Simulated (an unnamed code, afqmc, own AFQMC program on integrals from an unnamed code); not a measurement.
# The cost of calculations on CHf

CHf has 2 atoms, and is taken here with a charge of +1 and with spin multiplicity 2. A run at the full CI/def2-SVP level (46 basis functions) finished in 46 s in the unnamed code, on one NVIDIA H100 GPU and 5 threads of an AMD EPYC 7R13 (Zen 3).

Neighbour distances: Hf–C 1.78 Å. Single points, computed with the unnamed code. Settings: core potential.

| Method | Basis | Energy (hartree) | Correlation energy (hartree) | Wall time | Hardware | Notes |
| --- | --- | --- | --- | --- | --- | --- |
| PBE | def2-SVP (46 functions) | −85.53166 | – | 9.5 s | 1 thread, AMD EPYC 7R13 (Zen 3) | unrestricted |
| r²SCAN | def2-SVP (46 functions) | −85.55525 | – | 9.0 s | 1 thread, AMD EPYC 7R13 (Zen 3) | unrestricted |
| HF | def2-SVP (46 functions) | −84.82993 | – | 3.2 s | 1 thread, AMD EPYC 7R13 (Zen 3) | unrestricted |
| B3LYP | def2-SVP (46 functions) | −85.56952 | – | 2.1 s | 1 thread, AMD EPYC 7R13 (Zen 3) | unrestricted |
| PBE0 | def2-SVP (46 functions) | −85.49484 | – | 2.1 s | 1 thread, AMD EPYC 7R13 (Zen 3) | unrestricted |
| ωB97M-V | def2-SVP (46 functions) | −85.45688 | – | 14 s | 1 thread, AMD EPYC 7R13 (Zen 3) | unrestricted |
| B2PLYP | def2-SVP (46 functions) | −85.35159 | – | 5.5 s | 1 thread, AMD EPYC 7R13 (Zen 3) | 5 frozen orbitals; unrestricted |
| RPA@PBE | def2-SVP (46 functions) | −85.09601 | −0.30249 | 10 s | 1 thread, AMD EPYC 7R13 (Zen 3) | 5 frozen orbitals; unrestricted |
| CCSD(T) | def2-SVP (46 functions) | −85.01697 | −0.21090 | 9.5 s | 1 thread, AMD EPYC 7R13 (Zen 3) | 5 frozen orbitals; restricted open-shell |
| CCSD(T) | def2-TZVPP (87 functions) | −85.10515 | −0.24184 | 55 s | 1 thread, AMD EPYC 7R13 (Zen 3) | 5 frozen orbitals; restricted open-shell; also forces |
| CCSDT(Q) | def2-SVP (46 functions) | −85.01911 | −0.21303 | 36 s | 1 thread, AMD EPYC 7R13 (Zen 3) | 5 frozen orbitals; restricted open-shell |
| CCSDTQ | def2-SVP (46 functions) | −85.01894 | −0.21286 | 20 s | 1 × NVIDIA H100 + 5 threads, AMD EPYC 7R13 (Zen 3) | 5 frozen orbitals; restricted open-shell |
| full CI | def2-SVP (46 functions) | −85.01921 | – | 46 s | 1 × NVIDIA H100 + 5 threads, AMD EPYC 7R13 (Zen 3) | 5 frozen orbitals; restricted open-shell |

No ratio to PBE/def2-SVP is drawn for the higher levels, because of different hardware or settings or searches for a lower state. ⟨S²⟩ of the unrestricted determinant reaches 2.01, against 0.75 for a pure spin state. CCSDTQ/def2-SVP lies 1.97 millihartree below CCSD(T)/def2-SVP. The T1 diagnostic reaches 0.050, so coupled cluster is less dependable here than usual.

Another geometry was used too. Neighbour distances: Hf–C 1.80 Å. Single point, computed with afqmc (an in-house AFQMC program). Settings: def2-TZVPP (87 functions); restricted open-shell; 7 correlated electrons; integrals made beforehand. AFQMC/CISD (phaseless, with the CISD trial state; statistical error 0.28 millihartree) result: energy −85.10352 hartree.

The full CI/def2-SVP run was launched with `dft run in.yaml --threads 5 --pin off --events-out ev --progress --plain --max-ram 130560MiB --backend cuda --devices 0, --max-vram 75GiB`.

Times are wall-clock times, each measured once on a host shared with other jobs, which makes it rough. Other jobs may have used the GPU too. The unnamed code was a development build of December 2026, and later builds may differ in speed. Unless noted, its times include a search for a lower state from other starts. Results belong to these settings; their convergence is not shown here.
